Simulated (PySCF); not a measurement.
# C7H18PSi at 2 levels of theory: results, times and hardware

C7H18PSi (SMILES C=C(C)[PH+](C[SiH3])CCC) has 27 atoms, and is taken here with a charge of +1 and with spin multiplicity 1. An NMR calculation at the PBE0/pcSseg-1 level (257 basis functions) finished in 69 s in PySCF, on 1 thread of an Arm Neoverse V2.

Neighbour distances include: C–P 1.79 to 1.81 Å, Si–C 1.92 Å, C–C 1.34 to 1.53 Å, P–H 1.41 Å. NMR calculations, computed with PySCF 2.14.0 (with in-house routines). Settings: pcSseg-1 (257 functions); density fitting. Each one ran with 1 thread of an Arm Neoverse V2.

| Method | Mean C shielding (ppm) | Mean H shielding (ppm) | HOMO–LUMO gap (eV) | Wall time | Notes |
| --- | --- | --- | --- | --- | --- |
| CAM-B3LYP | 131.2 | 28.47 | 9.70 | 89 s |  |
| PBE0 | 133.9 | 28.32 | 7.22 | 69 s | continuum solvent, dimethylsulfoxide |

No cost ratio is given, since the runs differ in settings.

Each time is the wall time of a single run on a shared host, where other jobs can slow it. The results hold for the settings shown, and need not be converged.
